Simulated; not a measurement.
What BLYP and CCSD(T) cost for GeH4TeO

GeH4TeO (SMILES [OH][GeH2][TeH]) has 7 atoms, and is taken here as neutral and with spin multiplicity 1. A run at the CCSD(T)/def2-TZVPP level (185 basis functions) needed 2.3 min, on 2 threads of an Arm Neoverse V2.

Neighbour distances include: Ge–Te 2.56 Å, Ge–O 1.78 Å, Te–H 1.66 Å, Ge–H 1.53 to 1.54 Å. Single points, run with an electronic-structure code. Settings: core potential. Each one ran with 2 threads of an Arm Neoverse V2.

Method     Basis                       Energy (hartree)  Correlation energy (hartree)  HOMO–LUMO gap (eV)  Dipole (D)  Wall time  Notes
BLYP-D4    def2-TZVPP (185 functions)  −2422.72701       –                             3.84                –           2.3 s
revPBE-D4  def2-TZVPP (185 functions)  −2422.60358       –                             3.97                –           2.4 s
B97M-V     def2-TZVPP (185 functions)  −2422.30928       –                             4.36                –           11 s
r²SCAN-D4  def2-TZVPP (185 functions)  −2422.79135       –                             4.40                1.11        6.0 s      also forces
HSE06-D4   def2-TZVPP (185 functions)  −2422.39743       –                             5.03                –           3.8 s
PBE0-D4    def2-TZVPP (185 functions)  −2422.40247       –                             5.79                –           3.4 s
ωB97X-V    def2-TZVPP (185 functions)  −2422.49865       –                             9.96                –           11 s
B2PLYP     def2-TZVPP (185 functions)  −2422.13517       –                             –                   –           6.5 s      14 frozen orbitals
MP2        def2-QZVPP (348 functions)  −2421.09932       −1.41367                      –                   –           18 s       14 frozen orbitals
RPA@PBE    def2-TZVPP (185 functions)  −2420.96981       −1.38902                      –                   –           7.0 s      14 frozen orbitals
CCSD(T)    def2-TZVPP (185 functions)  −2420.62633       −0.98862                      –                   –           2.3 min    14 frozen orbitals

On like hardware and at like settings, B2PLYP/def2-TZVPP took about 2.9 times as long as BLYP-D4/def2-TZVPP, RPA@PBE/def2-TZVPP about 3.1 times and CCSD(T)/def2-TZVPP about 61 times. No ratio to BLYP-D4/def2-TZVPP is drawn for r²SCAN-D4/def2-TZVPP or MP2/def2-QZVPP, since the runs differ in settings.

The CCSD(T)/def2-TZVPP run was launched with:
    dft run in.yaml --threads 2 --pin off --events-out ev --progress --plain --max-ram 4352MiB

Times are wall-clock times, each measured once on a shared host, where other jobs can slow it. The program was a development build of December 2026, and later builds may differ in speed. Unless noted, its times include a search for a lower state from other starts. Results belong to these settings; their convergence is not shown here.
